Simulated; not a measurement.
How long does PBE0 take for C16H19BN2O2?

C16H19BN2O2 has 40 atoms, and is taken here with a charge of +1 and with spin multiplicity 2. A run at the PBE0-D4/def2-TZVP level (765 basis functions) needed 22 s, on one NVIDIA H100 GPU and 2 threads of an AMD EPYC 7R13 (Zen 3). Every run below took under a minute.

Neighbour distances include: N–N 1.27 Å, B–O 1.38 Å, C–N 1.41 Å, C–C 1.39 to 1.54 Å. Single points, run with an electronic-structure code. Settings: def2-TZVP (765 functions); unrestricted; no search from other starts; density fitting. Each one ran with one NVIDIA H100 GPU and 2 threads of an AMD EPYC 7R13 (Zen 3).

Method   Energy (hartree)  Wall time  Notes
PBE-D4   −904.99645        20 s       started from an earlier run
PBE0-D4  −905.04632        22 s
ωB97X-V  −905.80537        28 s       started from an earlier run

No ratio to PBE-D4 is drawn for PBE0-D4 or ωB97X-V, because of different settings or a start from an earlier run.

The PBE0-D4 run was launched with:
    dft run in.yaml --threads 2 --pin off --events-out ev --progress --plain --max-ram 22528MiB --backend cuda --devices 0, --max-vram 18GiB

Times are wall-clock times, each measured once on a shared host, where other jobs can slow it. Other jobs may have used the GPU too. The times of the program are those of a development build of December 2026. The results hold for the settings shown, and need not be converged.
